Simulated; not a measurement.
How long does B3LYP take for AlNH5Br?

AlNH5Br has 8 atoms, and is taken here as neutral and with spin multiplicity 1. A geometry optimisation at the B3LYP-D4/def2-SVPD level (125 basis functions) needed 17 s, on 4 threads of an Arm Neoverse V2.

Neighbour distances at the start: Al–Br 2.39 Å, Al–H 1.57 Å, N–H 1.02 to 1.04 Å. No bond of normal length joins AlH2Br and NH3, which come within 2.76 Å. Geometry optimisation, run with an electronic-structure code. Settings: def2-SVPD (125 functions). B3LYP-D4 took 17 s on 4 threads of an Arm Neoverse V2. Result: energy −2874.08062 hartree, dipole 6.01 D.

Neighbour distances at the start: Al–Br 2.38 Å, Al–H 1.57 Å, N–H 1.01 to 1.03 Å. No bond of normal length joins AlH2Br and NH3, which come within 2.76 Å. Geometry optimisation, run with an electronic-structure code. Settings: def2-SVP (89 functions). HF took 16 s on 1 thread of an Arm Neoverse V1. Result: energy −2871.36557 hartree, dipole 6.56 D.

The B3LYP-D4/def2-SVPD run was launched with:
    dft run input.yaml --threads 4 --pin off --max-ram 5120MiB --backend cpu --events-out ev --progress --plain --runs-dir out

Each time is the wall time of a single run on a host shared with other jobs, which makes it rough. The times of the program are those of a development build of December 2026. Unless noted, its times include a search for a lower state from other starts. The results hold for the settings shown, and need not be converged.
